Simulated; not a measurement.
# La3TaO7 at 5 levels of theory: results, times and hardware

The system is a crystal of composition La3TaO7. A run at the HSE06 level (11 atoms, 2×2×4 k mesh) finished in 45 s, on one NVIDIA H100 GPU and 2 threads of an AMD EPYC 7R13 (Zen 3). Every run below took under a minute.

Cell: 11 atoms, space group Cmmm, edges of 6.760, 6.760 and 3.956 Å, angles of 90°, 90° and 110.7°, 15.38 Å³ per atom. Single points with forces, stress, bands on a path and fields on a grid, run with an electronic-structure code. Settings: no spin polarisation. Each one ran with one NVIDIA H100 GPU and 2 threads of an AMD EPYC 7R13 (Zen 3).

| Method | Basis | k mesh | Gap (eV) | Pressure (GPa) | Largest force (eV/Å) | Wall time |
| --- | --- | --- | --- | --- | --- | --- |
| PBE | PAW, 420 eV | 4×4×6 | 3.67 | 2.3 | 0.296 | 7.7 s |
| r²SCAN | PAW, 500 eV | 4×4×6 | 4.09 | 0.0 | 0.003 | 7.8 s |
| HSE06 | PAW, 420 eV | 2×2×4 | 5.10 | −1.0 | 0.078 | 45 s |
| PBE0 | PAW, 420 eV | 2×2×4 | 5.86 | −1.0 | 0.079 | 36 s |

No ratio to PBE is drawn for r²SCAN, HSE06 or PBE0, since the runs differ in settings.

Starting cell: 11 atoms, space group Cmmm, edges of 6.796, 6.796 and 3.967 Å, angles of 90°, 90° and 110.6°, 15.59 Å³ per atom. Relaxations of cell and atoms, run with an electronic-structure code. Settings: a 4×4×6 k mesh; no spin polarisation. Each run used one NVIDIA H100 GPU and 2 threads of an AMD EPYC 7R13 (Zen 3).

| Method | Basis | Relaxed volume (Å³/atom) | Gap (eV) | Wall time | Notes |
| --- | --- | --- | --- | --- | --- |
| PBEsol | PAW, 420 eV | 15.04 | 3.54 | 14 s | also fields on a grid |
| r²SCAN | PAW, 500 eV | 15.38 | 4.09 | 14 s |  |

No cost ratio is given, since the runs differ in settings.

Each time is the wall time of a single run on a shared host, where other jobs can slow it. Other jobs may have used the GPU too. The program was a development build of December 2026, and later builds may differ in speed. Gaps are read on the k mesh, which can miss the band edges. The results hold for the settings shown, and need not be converged.
